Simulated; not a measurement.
# How long does r²SCAN take for LaNi4B?

The system is a crystal of composition LaNi4B. A relaxation of cell and atoms at the r²SCAN level (12 atoms, 6×6×4 k mesh) took 3.1 min, on 8 threads of an Arm Neoverse V1. Every run below took under five minutes.

Starting cell: 12 atoms, space group P6/mmm, edges of 5.249, 5.249 and 7.059 Å, angles of 90°, 90° and 120°, 14.04 Å³ per atom. Relaxations of cell and atoms, run with an electronic-structure code. Settings: a 6×6×4 k mesh.

| Method | Basis | Relaxed volume (Å³/atom) | Gap (eV) | Wall time | Hardware | Notes |
| --- | --- | --- | --- | --- | --- | --- |
| PBE | PAW, 420 eV | 13.21 | none | 23 s | 8 threads, Arm Neoverse V2 | no spin polarisation |
| PBEsol | PAW, 420 eV | 12.61 | none | 26 s | 8 threads, Arm Neoverse V1 | no spin polarisation |
| r²SCAN | PAW, 500 eV | 12.88 | none | 3.1 min | 8 threads, Arm Neoverse V1 | spin-polarised; also populations |

No ratio to PBE is drawn for r²SCAN, since the runs differ in hardware and settings.

The r²SCAN run was launched with `dft run input.yaml --threads 8 --pin off --max-ram 14336MiB --backend cpu --events-out ev --progress --plain --runs-dir out`.

Each time is the wall time of a single run on a host shared with other jobs, which makes it rough. The program was a development build of December 2026, and later builds may differ in speed. With spin, its times can include a search for a lower state. Some runs may not have reached the lowest state. The results hold for the settings shown, and need not be converged.
